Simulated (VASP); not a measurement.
# What PBE and r²SCAN cost for FeSnF6

The system is a supercell of composition FeSnF6. A run at the r²SCAN level (8 atoms, 4×4×4 shifted k mesh) needed 14 min in VASP, with 1 MPI rank on an Intel Xeon (Emerald Rapids).

Cell: 8 atoms, edges of 5.329, 5.266 and 5.744 Å, angles of 59.8°, 117.4° and 119.7°, 14.52 Å³ per atom. Single point with forces, stress and fields on a grid, computed with VASP 6.6.1. Settings: plane waves to 520 eV with PAW (F, Fe, Sn_d); a 4×4×4 shifted k mesh; no spin polarisation. PBE+U (U = 2.03 eV on Fe) took 3.7 min with 1 MPI rank on an Intel Xeon 6975P-C (Granite Rapids). Result: no gap, pressure −6.6 GPa, largest force 3.598 eV/Å.

The forces show that the atoms are well away from equilibrium.

Another structure of this composition: 8 atoms, edges of 5.317, 5.376 and 5.590 Å, angles of 61.6°, 117.9° and 118.2°, 14.71 Å³ per atom. Single point with forces and stress, computed with VASP 6.6.1. Settings: plane waves to 580 eV with PAW (F, Fe, Sn_d); a 4×4×4 shifted k mesh; no spin polarisation. r²SCAN took 14 min with 1 MPI rank on an Intel Xeon (Emerald Rapids). Result: no gap, pressure −10.9 GPa, largest force 4.471 eV/Å.

The forces show that the atoms are well away from equilibrium. The time of r²SCAN includes a first step with PBE, which took 3.8 min.

Each step of the r²SCAN run was launched with `mpirun -np 1 vasp_std > vasp.out`.

Each time is the wall time of a single run on a shared host, where other jobs can slow it. The results hold for the settings shown, and need not be converged.
